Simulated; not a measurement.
# CH6AlLiOSi at 2 levels of theory: results, times and hardware

CH6AlLiOSi (SMILES [Li][AlH][O][SiH2]C) has 11 atoms, and is taken here as neutral and with spin multiplicity 1. A run at the r²SCAN-D4/def2-SVP level (103 basis functions) finished in 1.7 s, on 2 threads of an Intel Xeon Platinum 8375C (Ice Lake). Every run below took under ten seconds.

Neighbour distances include: Si–O 1.63 Å, Al–O 1.70 Å, Si–C 1.90 Å, Li–Al 2.47 Å. Single points, computed with an electronic-structure code. Each one ran with 2 threads of an Intel Xeon Platinum 8375C (Ice Lake).

| Method | Basis | Energy (hartree) | Wall time | Notes |
| --- | --- | --- | --- | --- |
| r²SCAN-D4 | def2-SVP (103 functions) | −656.06787 | 1.7 s | no search from other starts |
| HF | STO-3G (39 functions) | −646.76738 | 0.18 s |  |

No cost ratio is given, since the runs differ in settings.

The r²SCAN-D4/def2-SVP run was launched with `dft run input.yaml --threads 2 --pin off --max-ram 4350MiB --events-out events.jsonl --progress --plain --runs-dir runs`.

Each time is the wall time of a single run on a shared host, where other jobs can slow it. The times of the program are those of a development build of December 2026. Unless noted, its times include a search for a lower state from other starts. The results hold for the settings shown, and need not be converged.
